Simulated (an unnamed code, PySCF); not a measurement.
# The cost of calculations on C5H10O2

C5H10O2 (SMILES CC(C)CC(=O)O) has 17 atoms, and is taken here as neutral and with spin multiplicity 1. A run at the CCSD(T)/def2-TZVPP level (357 basis functions) took 15 s in the unnamed code, on one NVIDIA H100 GPU and 2 threads of an AMD EPYC 7R13 (Zen 3).

Neighbour distances: C–O 1.20 to 1.35 Å, C–C 1.50 to 1.53 Å, O–H 0.97 Å, C–H 1.09 to 1.10 Å. Single points, run with the unnamed code. Each run used one NVIDIA H100 GPU and 2 threads of an AMD EPYC 7R13 (Zen 3).

| Method | Basis | Energy (hartree) | Correlation energy (hartree) | HOMO–LUMO gap (eV) | Dipole (D) | Wall time | Notes |
| --- | --- | --- | --- | --- | --- | --- | --- |
| PBE-D4 | def2-TZVPP (357 functions) | −346.75397 | – | 5.37 | 1.88 | 6.5 s | also forces |
| r²SCAN-D4 | def2-TZVPP (357 functions) | −346.98003 | – | 5.96 | 1.96 | 7.0 s | also forces |
| B3LYP-D4 | def2-TZVPP (357 functions) | −347.19824 | – | 7.63 | 1.95 | 8.0 s | also forces |
| PBE0-D4 | def2-TZVPP (357 functions) | −346.78081 | – | 8.17 | – | 7.0 s |  |
| ωB97X-V | def2-TZVPP (357 functions) | −347.06765 | – | 12.97 | – | 8.0 s |  |
| B2PLYP | def2-TZVPP (357 functions) | −346.88816 | – | – | – | 6.0 s | 7 frozen orbitals |
| MP2 | def2-QZVPP (699 functions) | −346.48865 | −1.41468 | – | – | 8.5 s | 7 frozen orbitals |
| CCSD(T) | def2-TZVPP (357 functions) | −346.48293 | −1.42472 | – | – | 15 s | 7 frozen orbitals |

No ratio to PBE-D4/def2-TZVPP is drawn for the higher levels, because of different settings or a GPU on a shared host.

Neighbour distances: C–O 1.20 to 1.35 Å, C–C 1.50 to 1.53 Å, O–H 0.97 Å, C–H 1.09 to 1.10 Å. Single points, computed with PySCF 2.14.0. Settings: 6-31G* (118 functions). Each run used 1 thread of an Intel Xeon at 2.7 GHz.

| Method | Energy (hartree) | HOMO–LUMO gap (eV) | Dipole (D) | Notes |
| --- | --- | --- | --- | --- |
| r²SCAN | −346.81562 | 5.99 | 1.76 |  |
| B3LYP | −347.01616 | 7.70 | 1.73 |  |
| B2PLYP | −346.63350 | – | – | 7 frozen orbitals |

The CCSD(T)/def2-TZVPP run was launched with `dft run in.yaml --threads 2 --pin off --events-out ev --progress --plain --max-ram 32768MiB --backend cuda --devices 0, --max-vram 18GiB`.

Each time is the wall time of a single run on a host shared with other jobs, which makes it rough. Other jobs may have used the GPU too. The times of the unnamed code are those of a development build of December 2026. Unless noted, its times include a search for a lower state from other starts. The results hold for the settings shown, and need not be converged.
